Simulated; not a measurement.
# What r²SCAN and CCSD(T) cost for AlNH2S

AlNH2S (SMILES [NH2][Al+][S-]) has 5 atoms, and is taken here as neutral and with spin multiplicity 1. A run at the CCSD(T)/def2-TZVPP level (143 basis functions) needed 13 s, on 1 thread of an Intel Xeon Platinum 8488C (Sapphire Rapids).

Neighbour distances: Al–S 2.03 Å, Al–N 1.77 Å, N–H 1.02 Å. Single points, computed with an electronic-structure code. Each one ran with 1 thread of an Intel Xeon Platinum 8488C (Sapphire Rapids).

| Method | Basis | Energy (hartree) | Correlation energy (hartree) | HOMO–LUMO gap (eV) | Dipole (D) | Wall time | Notes |
| --- | --- | --- | --- | --- | --- | --- | --- |
| PBE0 | def2-TZVPD (144 functions) | −696.36181 | – | 4.83 | 5.48 | 5.4 s | also forces |
| CCSD(T) | def2-TZVPP (143 functions) | −695.66489 | −0.49724 | – | – | 13 s | 11 frozen orbitals |

No ratio is drawn from the two times, since the runs differ in settings.

Another geometry was used too. Neighbour distances: Al–S 2.06 Å, Al–N 1.77 Å, N–H 1.02 Å. Single point, computed with an electronic-structure code. Settings: def2-SVP (60 functions); no search from other starts. r²SCAN-D4 took 0.95 s on 1 thread of an Intel Xeon Platinum 8488C (Sapphire Rapids). Result: energy −696.30549 hartree.

The CCSD(T)/def2-TZVPP run was launched with `dft run input.yaml --threads 1 --pin off --max-ram 2610MiB --events-out events.jsonl --progress --plain --runs-dir runs`.

Times are wall-clock times, each measured once on a shared host, where other jobs can slow it. The program was a development build of December 2026, and later builds may differ in speed. Unless noted, its times include a search for a lower state from other starts. Results belong to these settings; their convergence is not shown here.
